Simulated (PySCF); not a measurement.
# C4H7FOSi2: results and run times by method

C4H7FOSi2 (SMILES C#CC1(F)C[SiH2]O[SiH2]1) has 15 atoms, and is taken here as neutral and with spin multiplicity 1. A TDDFT calculation at the PBE0/def2-SVPD level (230 basis functions) took 28 s in PySCF, on 1 thread of an Intel Xeon 6975P-C (Granite Rapids). Every run below took under five minutes.

Neighbour distances include: Si–O 1.63 to 1.65 Å, Si–C 1.91 to 1.94 Å, C–F 1.41 Å, C–C 1.20 to 1.54 Å. TDDFT calculations with polarisability, computed with PySCF 2.14.0 (with in-house routines). Settings: def2-SVPD (230 functions); density fitting.

| Method | Lowest singlet excitation (eV) | HOMO–LUMO gap (eV) | Wall time | Hardware | Notes |
| --- | --- | --- | --- | --- | --- |
| PBE0 | 5.74 | 7.43 | 28 s | 1 thread, Intel Xeon 6975P-C (Granite Rapids) | 6 singlets and 2 triplets |
| mPW1PW91 | 5.75 | 7.46 | 72 s | 1 thread, Intel Xeon Platinum 8259CL (Cascade Lake) | 6 singlets and 2 triplets; also fields on a grid |

No cost ratio is given, since the runs differ in hardware and settings.

Each time is the wall time of a single run on a host shared with other jobs, which makes it rough. Results belong to these settings; their convergence is not shown here.
